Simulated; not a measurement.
# How long does r²SCAN take for C2H6AlInO?

C2H6AlInO has 11 atoms, and is taken here as neutral and with spin multiplicity 1. A run at the r²SCAN-D4/def2-SVP level (116 basis functions) finished in 1.2 s, on 2 threads of an Intel Xeon 6975P-C (Granite Rapids). Every run below took under ten seconds.

Neighbour distances include: In–O 2.60 Å, In–C 2.31 Å, Al–O 1.64 Å, C–O 1.43 Å. No bond of normal length joins C2H4AlInO, H and H, which come within 0.83 Å. Single points, computed with an electronic-structure code. Each one ran with 2 threads of an Intel Xeon 6975P-C (Granite Rapids).
- r²SCAN-D4 (def2-SVP, 116 functions; no search from other starts; core potential): 1.2 s; energy −587.30996 hartree
- HF (STO-3G, 57 functions): 0.36 s; energy −6073.88706 hartree

No ratio is drawn from the two times, since the runs differ in settings.

The r²SCAN-D4/def2-SVP run was launched with `dft run input.yaml --threads 2 --pin off --max-ram 4350MiB --events-out events.jsonl --progress --plain --runs-dir runs`.

Times are wall-clock times, each measured once on a shared host, where other jobs can slow it. The program was a development build of December 2026, and later builds may differ in speed. Unless noted, its times include a search for a lower state from other starts. The results hold for the settings shown, and need not be converged.
